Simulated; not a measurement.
# What LDA and CCSD(T) cost for C3H10NTa

C3H10NTa (SMILES [CH3][Ta]([CH3])([CH3])=[NH]) has 15 atoms, and is taken here as neutral and with spin multiplicity 1. A run at the CCSD(T)/def2-SVP level (138 basis functions) needed 37 s, on 4 threads of an Arm Neoverse V1. Every run below took under a minute.

Neighbour distances: Ta–N 1.76 Å, Ta–C 2.16 Å, N–H 1.01 Å, C–H 1.10 Å. Single points, run with an electronic-structure code. Settings: core potential. Each one ran with 4 threads of an Arm Neoverse V1.

| Method | Basis | Energy (hartree) | Correlation energy (hartree) | HOMO–LUMO gap (eV) | Dipole (D) | Wall time | Notes |
| --- | --- | --- | --- | --- | --- | --- | --- |
| LDA | def2-TZVPP (320 functions) | −230.49397 | – | 4.22 | – | 2.4 s |  |
| BLYP-D4 | def2-TZVPP (320 functions) | −232.12909 | – | 4.26 | – | 4.2 s |  |
| B97M-V | def2-TZVPP (320 functions) | −232.21095 | – | 4.73 | – | 19 s |  |
| r²SCAN-D4 | def2-TZVPP (320 functions) | −232.13999 | – | 4.73 | 0.85 | 9.0 s | also forces |
| CAM-B3LYP-D4 | def2-TZVPP (320 functions) | −232.06925 | – | 8.92 | – | 7.0 s |  |
| HSE06-D4 | def2-TZVPP (320 functions) | −231.97698 | – | 5.68 | – | 6.5 s |  |
| PBE0-D4 | def2-TZVPP (320 functions) | −231.98918 | – | 6.46 | – | 6.0 s |  |
| PBE-QIDH | def2-TZVPP (320 functions) | −231.86729 | – | – | – | 13 s | 4 frozen orbitals |
| MP2 | def2-TZVPP (320 functions) | −231.52682 | −1.17693 | – | – | 7.5 s | 4 frozen orbitals |
| RPA@PBE | def2-TZVPP (320 functions) | −232.14342 | −1.86280 | – | – | 15 s | 4 frozen orbitals |
| CCSD(T) | def2-SVP (138 functions) | −231.11450 | −0.99143 | – | – | 37 s | 4 frozen orbitals |

At the same numerical settings on the same kind of machine, PBE-QIDH/def2-TZVPP took about 5.2 times as long as LDA/def2-TZVPP, MP2/def2-TZVPP about 3.1 times and RPA@PBE/def2-TZVPP about 6.2 times. No ratio to LDA/def2-TZVPP is drawn for r²SCAN-D4/def2-TZVPP or CCSD(T)/def2-SVP, since the runs differ in settings.

The CCSD(T)/def2-SVP run was launched with `dft run in.yaml --threads 4 --pin off --events-out ev --progress --plain --max-ram 11315MiB`.

Each time is the wall time of a single run on a host shared with other jobs, which makes it rough. The program was a development build of December 2026, and later builds may differ in speed. Unless noted, its times include a search for a lower state from other starts. Results belong to these settings; their convergence is not shown here.
